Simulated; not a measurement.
# CHBCuSe: results and run times by method

CHBCuSe (SMILES [Cu][BH]C#[Se+]) has 5 atoms, and is taken here with a charge of +1 and with spin multiplicity 1. A run at the r²SCAN-D4/def2-SVP level (96 basis functions) took 1.9 s, on 2 threads of an Arm Neoverse V2. Every run below took under ten seconds.

Neighbour distances: C–Se 1.66 Å, Cu–B 1.99 Å, B–C 1.44 Å, B–H 1.16 Å. Single points, run with an electronic-structure code. Each one ran with 2 threads of an Arm Neoverse V2.
- r²SCAN-D4 (def2-SVP, 96 functions; no search from other starts): 1.9 s; energy −4104.64872 hartree
- HF (STO-3G, 47 functions): 4.5 s; energy −4055.91006 hartree

No cost ratio is given, since the runs differ in settings.

The r²SCAN-D4/def2-SVP run was launched with `dft run input.yaml --threads 2 --pin off --max-ram 4350MiB --events-out events.jsonl --progress --plain --runs-dir runs`.

Times are wall-clock times, each measured once on a shared host, where other jobs can slow it. The times of the program are those of a development build of December 2026. Unless noted, its times include a search for a lower state from other starts. Results belong to these settings; their convergence is not shown here.
